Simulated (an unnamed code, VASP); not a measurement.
# Timings for ZrMo17S35: PBE, PBE0 and more

The system is a supercell of composition ZrMo17S35 with a charge of +2 per cell. A run at the PBE0 level (53 atoms, 1×1×1 k mesh) took 9.2 min in VASP, on one NVIDIA H100 GPU and 4 MPI ranks on an AMD EPYC 7R13 (Zen 3).

Cell: 53 atoms, edges of 9.367, 9.367 and 12.083 Å, angles of 90°, 90° and 120°, 17.32 Å³ per atom. Single points with forces and stress, run with VASP 6.6.1. Settings: plane waves to 400 eV with PAW (Mo_sv, S, Zr_sv); a 1×1×1 k mesh; no spin polarisation.

| Method | Largest force (eV/Å) | Wall time | Hardware | Notes |
| --- | --- | --- | --- | --- |
| PBE | 0.020 | 5.1 min | 1 MPI rank, AMD EPYC (Zen 5) | also fields on a grid |
| PBE0 | 0.578 | 9.2 min | 1 × NVIDIA H100 + 4 MPI ranks, AMD EPYC 7R13 (Zen 3) | PRECFOCK = Fast |

No ratio is drawn from the two times, since the runs differ in hardware and settings. The time of PBE0 includes a first step with PBE, which took 2.4 min. A busy host probably lengthened the run of PBE0.

Cell: 53 atoms, edges of 9.367, 9.367 and 12.083 Å, angles of 90°, 90° and 120°, 17.32 Å³ per atom. Its atoms' positions may differ from those above. Single points with forces, computed with the unnamed code. Settings: no spin polarisation. Hardware for each run: one NVIDIA H100 GPU and 2 threads of an AMD EPYC 7R13 (Zen 3).

| Method | Basis | k mesh | Gap (eV) | Largest force (eV/Å) |
| --- | --- | --- | --- | --- |
| PBE | PAW (an earlier set), 420 eV | 2×2×2 shifted | 0.05 | 0.486 |
| r²SCAN | PAW (an earlier set), 500 eV | 1×1×1 shifted | 0.21 | 0.235 |

Each step of the PBE0 run was launched with `mpirun -np 4 vasp_gam > vasp.out`.

Each time is the wall time of a single run on a shared host, where other jobs can slow it. Other jobs may have used the GPU too. The unnamed code was a development build of December 2026. Gaps lie between the cell's highest filled and lowest empty level on the k mesh. The 1×1×1 mesh is coarse, and a denser one would cost more. The results hold for the settings shown, and need not be converged.
